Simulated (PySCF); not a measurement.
# GeSi3H10O: results and run times by method

GeSi3H10O (SMILES [SiH3]O[SiH2][SiH2][GeH3]) has 15 atoms, and is taken here as neutral and with spin multiplicity 1. An NMR calculation at the PBE0/pcSseg-1 level (180 basis functions) finished in 31 s in PySCF, on 1 thread of an Arm Neoverse V1. Every run below took under a minute.

Neighbour distances include: Ge–Si 2.34 Å, Si–Si 2.31 Å, Si–O 1.62 Å, Ge–H 1.50 Å. NMR calculations with field gradients, computed with PySCF 2.14.0 (with in-house routines). Settings: density fitting. Each one ran with 1 thread of an Arm Neoverse V1.
- LDA (pcSseg-1, 180 functions): 28 s; mean H shielding 26.59 ppm, HOMO–LUMO gap 5.07 eV
- HSE06 (3-21G, 90 functions): 18 s; mean H shielding 28.81 ppm, HOMO–LUMO gap 6.71 eV
- PBE0 (pcSseg-1, 180 functions): 31 s; mean H shielding 27.42 ppm, HOMO–LUMO gap 7.23 eV

No ratio to LDA/pcSseg-1 is drawn for HSE06/3-21G or PBE0/pcSseg-1, since the runs differ in settings.

Times are wall-clock times, each measured once on a shared host, where other jobs can slow it. Results belong to these settings; their convergence is not shown here.
